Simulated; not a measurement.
The cost of calculations on CH5NSSi

CH5NSSi (SMILES SC1N[SiH2]1) has 9 atoms, and is taken here as neutral and with spin multiplicity 1. A run at the CCSD(T)/def2-TZVPP level (216 basis functions) finished in 93 s, on 2 threads of an Arm Neoverse V1.

Neighbour distances include: C–S 1.78 Å, Si–N 1.72 Å, Si–C 1.84 Å, C–N 1.48 Å. Single points, computed with an electronic-structure code. Hardware for each run: 2 threads of an Arm Neoverse V1.

Method     Basis                       Energy (hartree)  Correlation energy (hartree)  HOMO–LUMO gap (eV)  Dipole (D)  Wall time  Notes
LDA        def2-TZVPP (216 functions)  −780.21768        –                             4.40                –           1.8 s
BLYP-D4    def2-TZVPP (216 functions)  −783.54300        –                             4.39                –           3.1 s
B97M-V     def2-TZVPP (216 functions)  −783.38810        –                             4.93                –           14 s
r²SCAN-D4  def2-TZVPP (216 functions)  −783.46539        –                             4.97                0.76        7.5 s      also forces
BHLYP-D4   def2-TZVPP (216 functions)  −783.51660        –                             8.43                –           4.4 s
HSE06-D4   def2-TZVPP (216 functions)  −783.18623        –                             5.73                –           4.6 s
PBE0-D4    def2-TZVPP (216 functions)  −783.20578        –                             6.51                –           4.0 s
PBE-QIDH   def2-TZVPP (216 functions)  −783.01336        –                             –                   –           8.0 s      12 frozen orbitals
MP2        def2-QZVPP (404 functions)  −782.45845        −0.72716                      –                   –           25 s       12 frozen orbitals
RPA@PBE    def2-TZVPP (216 functions)  −782.79160        −1.13771                      –                   –           6.0 s      12 frozen orbitals
CCSD(T)    def2-TZVPP (216 functions)  −782.45675        −0.75069                      –                   –           93 s       12 frozen orbitals

On like hardware and at like settings, PBE-QIDH/def2-TZVPP took about 4.5 times as long as LDA/def2-TZVPP, RPA@PBE/def2-TZVPP about 3.3 times and CCSD(T)/def2-TZVPP about 51 times. No ratio to LDA/def2-TZVPP is drawn for r²SCAN-D4/def2-TZVPP or MP2/def2-QZVPP, since the runs differ in settings.

The CCSD(T)/def2-TZVPP run was launched with:
    dft run in.yaml --threads 2 --pin off --events-out ev --progress --plain --max-ram 4352MiB

Each time is the wall time of a single run on a host shared with other jobs, which makes it rough. The program was a development build of December 2026, and later builds may differ in speed. Unless noted, its times include a search for a lower state from other starts. Results belong to these settings; their convergence is not shown here.
